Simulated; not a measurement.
# Timings for La15AsO24: PBE, HSE06 and more

The system is a supercell of composition La15AsO24 with a charge of −1 per cell. A run at the HSE06 level (40 atoms, 1×1×1 shifted k mesh) needed 2.2 min, on 8 threads of an Intel Xeon 6975P-C (Granite Rapids), building on an earlier run. Every run below took under five minutes.

Cell: 40 atoms, edges of 7.881, 7.881 and 12.376 Å, angles of 90°, 90° and 120°, 16.64 Å³ per atom. Single points with forces, computed with an electronic-structure code. Settings: a 1×1×1 shifted k mesh; spin-polarised; total moment held. Hardware for each run: 8 threads of an Intel Xeon 6975P-C (Granite Rapids).

| Method | Basis | Gap (eV) | Largest force (eV/Å) | Net moment (μB) | Wall time | Notes |
| --- | --- | --- | --- | --- | --- | --- |
| PBE | PAW (an earlier set), 550 eV | 0.89 | 0.020 | 1.00 | 11 s |  |
| r²SCAN | PAW (an earlier set), 500 eV | 1.40 | 0.499 | 1.00 | 17 s |  |
| HSE06 | PAW (an earlier set), 420 eV | 2.16 | 0.721 | 1.00 | 2.2 min | started from an earlier run; also populations, field gradients and analysis of states |

No ratio to PBE is drawn for r²SCAN or HSE06, since the runs differ in settings.

The HSE06 run was launched with `dft run input.yaml --threads 8 --pin off --max-ram 19783MiB --backend cpu --events-out ev --progress --plain --runs-dir out`.

Each time is the wall time of a single run on a host shared with other jobs, which makes it rough. The times of the program are those of a development build of December 2026. With spin, its times can include a search for a lower state. Gaps lie between the cell's highest filled and lowest empty level on the k mesh. The 1×1×1 mesh is coarse, and a denser one would cost more. Results belong to these settings; their convergence is not shown here.
